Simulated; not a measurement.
Timings for C6N4: PBE, CCSD(T) and more

C6N4 has 10 atoms, and is taken here with a charge of +1 and with spin multiplicity 2. A run at the CCSD(T)/def2-TZVPP level (310 basis functions) needed 47 s, on one NVIDIA H100 GPU and 2 threads of an AMD EPYC 7R13 (Zen 3). Every run below took under a minute.

Neighbour distances: C–N 1.15 Å, C–C 1.36 to 1.42 Å. Single points, computed with an electronic-structure code. Settings: unrestricted. Hardware for each run: one NVIDIA H100 GPU and 2 threads of an AMD EPYC 7R13 (Zen 3).

Method     Basis                       Energy (hartree)  Correlation energy (hartree)  Wall time  Notes
PBE-D4     def2-TZVPP (310 functions)  −446.77078        –                             10 s
r²SCAN-D4  def2-TZVPP (310 functions)  −447.02636        –                             6.5 s
B3LYP-D4   def2-TZVPP (310 functions)  −447.28726        –                             3.7 s
PBE0-D4    def2-TZVPP (310 functions)  −446.74259        –                             6.0 s
ωB97M-V    def2-TZVPP (310 functions)  −447.15017        –                             6.0 s
B2PLYP     def2-TZVPP (310 functions)  −446.93338        –                             6.0 s      10 frozen orbitals
MP2        def2-QZVPP (570 functions)  −446.31888        −1.62170                      12 s       10 frozen orbitals
CCSD(T)    def2-TZVPP (310 functions)  −446.34741        −1.66705                      47 s       10 frozen orbitals

No ratio to PBE-D4/def2-TZVPP is drawn for the higher levels, because of different settings or searches for a lower state. ⟨S²⟩ of the unrestricted determinant reaches 1.39, against 0.75 for a pure spin state.

The CCSD(T)/def2-TZVPP run was launched with:
    dft run in.yaml --threads 2 --pin off --events-out ev --progress --plain --max-ram 22528MiB --backend cuda --devices 0, --max-vram 18GiB

Each time is the wall time of a single run on a shared host, where other jobs can slow it. Other jobs may have used the GPU too. The program was a development build of December 2026, and later builds may differ in speed. Unless noted, its times include a search for a lower state from other starts. The results hold for the settings shown, and need not be converged.
